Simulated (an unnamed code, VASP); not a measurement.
HgSnF6: results and run times by method

The system is a crystal of composition HgSnF6. A relaxation of cell and atoms at the r²SCAN+rVV10 level (8 atoms, 8×4×4 k mesh) finished in 2.2 min in the unnamed code, on 4 threads of an Arm Neoverse V2.

Starting cell: 8 atoms, space group Amm2, edges of 3.202, 6.482 and 6.482 Å, angles of 65.6°, 90° and 90°, 15.31 Å³ per atom. Relaxation of cell and atoms, run with the unnamed code. Settings: plane waves to 500 eV with PAW; an 8×4×4 k mesh; no spin polarisation. r²SCAN+rVV10 took 2.2 min on 4 threads of an Arm Neoverse V2. Result: relaxed volume 13.20 Å³/atom, gap 1.42 eV.

The cell is the same as at the start above. Single point with forces and stress, run with VASP 6.6.1. Settings: plane waves to 600 eV with PAW (F, Hg, Sn_d); a 6×4×4 k mesh; no spin polarisation; PBEsol. Result: gap 1.04 eV, pressure 0.6 GPa, largest force 0.164 eV/Å.

The r²SCAN+rVV10 run was launched with:
    dft run input.yaml --threads 4 --pin off --max-ram 4608MiB --backend cpu --events-out ev --progress --plain --runs-dir out

Times are wall-clock times, each measured once on a host shared with other jobs, which makes it rough. The unnamed code was a development build of December 2026, and later builds may differ in speed. Gaps are read on the k mesh, which can miss the band edges. The results hold for the settings shown, and need not be converged.
